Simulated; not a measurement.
# LiSiH2O at 6 levels of theory: results, times and hardware

LiSiH2O has 5 atoms, and is taken here as neutral and with spin multiplicity 2. A run at the CCSD(T)/def2-TZVPP level (120 basis functions) needed 18 s, on 2 threads of an Arm Neoverse V2.

Neighbour distances: Si–O 1.60 Å, Li–O 1.62 Å, Si–H 1.51 Å. Single points, computed with an electronic-structure code. Settings: def2-TZVPP (120 functions); unrestricted. Hardware for each run: 2 threads of an Arm Neoverse V2.

| Method | Energy (hartree) | Correlation energy (hartree) | Wall time | Notes |
| --- | --- | --- | --- | --- |
| PBE-D4 | −373.26233 | – | 1.9 s |  |
| r²SCAN-D4 | −373.44974 | – | 3.5 s |  |
| B3LYP-D4 | −373.55323 | – | 1.8 s |  |
| PBE0-D4 | −373.29265 | – | 1.8 s |  |
| ωB97M-V | −373.45874 | – | 8.0 s |  |
| CCSD(T) | −372.92167 | −0.42218 | 18 s | 6 frozen orbitals |

No ratio to PBE-D4 is drawn for the higher levels, because of different settings or searches for a lower state.

The CCSD(T) run was launched with `dft run in.yaml --threads 2 --pin off --events-out ev --progress --plain --max-ram 4352MiB`.

Each time is the wall time of a single run on a host shared with other jobs, which makes it rough. The program was a development build of December 2026, and later builds may differ in speed. Unless noted, its times include a search for a lower state from other starts. Results belong to these settings; their convergence is not shown here.
